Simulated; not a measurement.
# Timings for V5H19O22: PBE, PBE-QIDH and more

V5H19O22 has 46 atoms, and is taken here with a charge of −1 and with spin multiplicity 2. A run at the PBE-QIDH/def2-SVP level (558 basis functions) needed 26 s, on one NVIDIA H100 GPU and 2 threads of an AMD EPYC 7R13 (Zen 3), building on an earlier run. Every run below took under a minute.

Neighbour distances: V–O 1.60 to 2.25 Å, V–H 2.29 Å, O–H 0.97 to 1.08 Å. No bond of normal length joins its 5 pieces, which come within 1.38 Å. Single points, computed with an electronic-structure code. Settings: def2-SVP (558 functions); unrestricted; no search from other starts; density fitting. Each one ran with one NVIDIA H100 GPU and 2 threads of an AMD EPYC 7R13 (Zen 3).
- PBE-D4 (started from an earlier run): 17 s; energy −6382.97969 hartree
- PBE0-D4: 32 s; energy −6382.70562 hartree
- PBE-QIDH (47 frozen orbitals; started from an earlier run): 26 s; energy −6381.12074 hartree

No ratio to PBE-D4 is drawn for PBE0-D4 or PBE-QIDH, because of different settings or a start from an earlier run.

The PBE-QIDH run was launched with `dft run in.yaml --threads 2 --pin off --events-out ev --progress --plain --max-ram 22528MiB --backend cuda --devices 0, --max-vram 18GiB`.

Each time is the wall time of a single run on a shared host, where other jobs can slow it. Other jobs may have used the GPU too. The program was a development build of December 2026, and later builds may differ in speed. The results hold for the settings shown, and need not be converged.
